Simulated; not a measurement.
# What HF and r²SCAN cost for C5H5NSe

C5H5NSe (SMILES N#CC1CC=C[Se]1) has 12 atoms, and is taken here as neutral and with spin multiplicity 1. A run at the r²SCAN-D4/def2-SVP level (141 basis functions) took 2.4 s, on 4 threads of an Arm Neoverse V1. Every run below took under ten seconds.

Neighbour distances: C–Se 1.89 to 2.02 Å, C–N 1.14 Å, C–C 1.32 to 1.54 Å, C–H 1.08 to 1.10 Å. Single points, run with an electronic-structure code. Each run used 4 threads of an Arm Neoverse V1.

| Method | Basis | Energy (hartree) | Wall time | Notes |
| --- | --- | --- | --- | --- |
| r²SCAN-D4 | def2-SVP (141 functions) | −2649.17082 | 2.4 s | no search from other starts |
| HF | STO-3G (53 functions) | −2617.19585 | 0.26 s |  |

No cost ratio is given, since the runs differ in settings.

The r²SCAN-D4/def2-SVP run was launched with `dft run input.yaml --threads 4 --pin off --max-ram 7830MiB --events-out events.jsonl --progress --plain --runs-dir runs`.

Each time is the wall time of a single run on a shared host, where other jobs can slow it. The times of the program are those of a development build of December 2026. Unless noted, its times include a search for a lower state from other starts. Results belong to these settings; their convergence is not shown here.
